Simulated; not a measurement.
How long does RPA@PBE take for Mo3?

Mo3 has 3 atoms, and is taken here with a charge of −1 and with spin multiplicity 4, which need not be its ground state. A run at the RPA@PBE/def2-TZVPD level (120 basis functions) finished in 2.6 s, on 4 threads of an Intel Xeon 6975P-C (Granite Rapids), building on an earlier run.

Neighbour distances: Mo–Mo 2.13 to 2.29 Å. Single points, run with an electronic-structure code. Settings: unrestricted; no search from other starts. Each run used 4 threads of an Intel Xeon 6975P-C (Granite Rapids).

Method      Basis                       Energy (hartree)  Correlation energy (hartree)  Wall time  Notes
PBE-D4      def2-TZVPD (120 functions)  −204.64863        –                             1.4 s      core potential; started from an earlier run
B97M-V      def2-TZVPD (120 functions)  −204.49892        –                             16 s       core potential; started from an earlier run
r²SCAN-D4   def2-TZVPD (120 functions)  −204.62064        –                             7.0 s      core potential; started from an earlier run
HF          STO-3G (81 functions)       −11807.45449      –                             2.3 s
HSE06-D4    def2-TZVPD (120 functions)  −204.45837        –                             2.4 s      core potential; started from an earlier run
r²SCAN0-D4  def2-TZVPD (120 functions)  −204.42623        –                             7.5 s      core potential; started from an earlier run
ωB97M-V     def2-TZVPD (120 functions)  −204.14688        –                             17 s       core potential; started from an earlier run
RPA@PBE     def2-TZVPD (120 functions)  −204.10680        −1.94454                      2.6 s      no frozen orbitals; core potential; started from an earlier run

No ratio to PBE-D4/def2-TZVPD is drawn for the higher levels, because of a start from an earlier run. The highest filled level lies above zero in at least one run, where the extra charge is then held only by the finite basis. ⟨S²⟩ of the unrestricted determinant reaches 7.94, against 3.75 for a pure spin state.

The RPA@PBE/def2-TZVPD run was launched with:
    dft run in.yaml --threads 4 --pin off --events-out ev --progress --plain --max-ram 3916MiB

Times are wall-clock times, each measured once on a host shared with other jobs, which makes it rough. The times of the program are those of a development build of December 2026. Results belong to these settings; their convergence is not shown here.
